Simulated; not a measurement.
# The cost of calculations on BAsH2

BAsH2 has 4 atoms, and is taken here as neutral and with spin multiplicity 1. A run at the CCSDT(Q)/cc-pVTZ level (101 basis functions) finished in 6.0 s, on one NVIDIA H100 GPU and 2 threads of an AMD EPYC 7R13 (Zen 3).

Neighbour distances: B–As 1.85 Å, B–H 1.20 Å. Single points, computed with an electronic-structure code.

| Method | Basis | Energy (hartree) | Correlation energy (hartree) | Dipole (D) | Wall time | Hardware | Notes |
| --- | --- | --- | --- | --- | --- | --- | --- |
| PBE | cc-pVTZ (101 functions) | −2261.51807 | – | – | 8.5 s | 1 thread, AMD EPYC 7R13 (Zen 3) | unrestricted |
| r²SCAN | cc-pVTZ (101 functions) | −2261.87084 | – | 0.23 | 15 s | 1 thread, AMD EPYC 7R13 (Zen 3) | unrestricted; also forces |
| HF | cc-pVTZ (101 functions) | −2260.04444 | – | – | 7.0 s | 1 thread, AMD EPYC 7R13 (Zen 3) | unrestricted |
| B3LYP | cc-pVTZ (101 functions) | −2261.95280 | – | – | 8.0 s | 1 thread, AMD EPYC 7R13 (Zen 3) | unrestricted |
| HSE06 | cc-pVTZ (101 functions) | −2261.58844 | – | – | 10 s | 1 thread, AMD EPYC 7R13 (Zen 3) | unrestricted |
| PBE0 | cc-pVTZ (101 functions) | −2261.58878 | – | 0.36 | 7.5 s | 1 thread, AMD EPYC 7R13 (Zen 3) | unrestricted; also forces |
| B2PLYP | cc-pVTZ (101 functions) | −2261.45808 | – | – | 11 s | 1 thread, AMD EPYC 7R13 (Zen 3) | 15 frozen orbitals; unrestricted |
| RPA@PBE | cc-pVTZ (101 functions) | −2260.42039 | −0.41973 | – | 12 s | 1 thread, AMD EPYC 7R13 (Zen 3) | 15 frozen orbitals; unrestricted |
| CCSD(T) | cc-pVTZ (101 functions) | −2260.29033 | −0.26001 | – | 10 s | 1 thread, AMD EPYC 7R13 (Zen 3) | 15 frozen orbitals; also forces |
| CCSD(T) | def2-QZVPP (206 functions) | −2260.30799 | −0.27303 | – | 30 s | 1 thread, Arm Neoverse V1 | 15 frozen orbitals |
| CCSDT(Q) | cc-pVTZ (101 functions) | −2260.29243 | −0.26211 | – | 6.0 s | 1 × NVIDIA H100 + 2 threads, AMD EPYC 7R13 (Zen 3) | 15 frozen orbitals |

No ratio to PBE/cc-pVTZ is drawn for the higher levels, because of different hardware or settings or searches for a lower state. ⟨S²⟩ of the unrestricted determinant reaches 0.83, against 0.00 for a pure spin state. CCSDT(Q)/cc-pVTZ lies 2.10 millihartree below CCSD(T)/cc-pVTZ.

The CCSDT(Q)/cc-pVTZ run was launched with `dft run in.yaml --threads 2 --pin off --events-out ev --progress --plain --max-ram 15360MiB --backend cuda --devices 0, --max-vram 18GiB`.

Times are wall-clock times, each measured once on a shared host, where other jobs can slow it. Other jobs may have used the GPU too. The program was a development build of December 2026, and later builds may differ in speed. Unless noted, its times include a search for a lower state from other starts. The results hold for the settings shown, and need not be converged.
